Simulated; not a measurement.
# The cost of calculations on Hf15CuSi16O64

The system is a supercell of composition Hf15CuSi16O64 with a charge of −3 per cell. A run at the HSE06 level (96 atoms, 1×1×1 k mesh) finished in 13 s, on one NVIDIA H100 GPU and 4 threads of an AMD EPYC 7R13 (Zen 3), building on an earlier run.

Cell: 96 atoms, edges of 11.159 Å, angles of 106.9°, 106.9° and 114.8°, 11.07 Å³ per atom. Single points with forces, run with an electronic-structure code. Settings: a 1×1×1 k mesh; no spin polarisation. Hardware for each run: one NVIDIA H100 GPU and 4 threads of an AMD EPYC 7R13 (Zen 3).

| Method | Basis | Gap (eV) | Largest force (eV/Å) | Wall time | Notes |
| --- | --- | --- | --- | --- | --- |
| PBE | PAW (an earlier set), 420 eV | 0.86 | 0.022 | 2.1 s | started from an earlier run |
| r²SCAN | PAW (an earlier set), 500 eV | 0.97 | 0.449 | 3.9 s |  |
| HSE06 | PAW (an earlier set), 420 eV | 2.77 | 0.790 | 13 s | started from an earlier run; also populations and analysis of states |

No ratio to PBE is drawn for r²SCAN or HSE06, since the runs differ in settings. The gap is 1.91 eV wider with HSE06 than with PBE.

Times are wall-clock times, each measured once on a host shared with other jobs, which makes it rough. Other jobs may have used the GPU too. The times of the program are those of a development build of December 2026. Gaps lie between the cell's highest filled and lowest empty level on the k mesh. The 1×1×1 mesh is coarse, and a denser one would cost more. Results belong to these settings; their convergence is not shown here.
